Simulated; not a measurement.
How long does r²SCAN take for ReP?

The system is a crystal of composition ReP. A run at the r²SCAN level (4 atoms, 10×10×8 k mesh) took 6.9 s, on 2 threads of an Arm Neoverse V2. Every run below took under ten seconds.

Cell: 4 atoms, space group P6_3/mmc, edges of 3.749, 3.749 and 5.080 Å, angles of 90°, 90° and 120°, 15.46 Å³ per atom. Single points with forces, stress and populations, computed with an electronic-structure code. Settings: a 10×10×8 k mesh; no spin polarisation. Each run used 2 threads of an Arm Neoverse V2.

Method  Basis        Gap (eV)  Pressure (GPa)  Wall time  Notes
LDA     PAW, 420 eV  none      −9.8            2.6 s
PBEsol  PAW, 420 eV  none      −6.4            2.6 s
r²SCAN  PAW, 500 eV  none      −3.3            6.9 s      also fields on a grid

No ratio to LDA is drawn for r²SCAN, since the runs differ in settings.

The r²SCAN run was launched with:
    dft run input.yaml --threads 2 --pin off --max-ram 2662MiB --backend cpu --events-out ev --progress --plain --runs-dir out

Each time is the wall time of a single run on a host shared with other jobs, which makes it rough. The program was a development build of December 2026, and later builds may differ in speed. The results hold for the settings shown, and need not be converged.
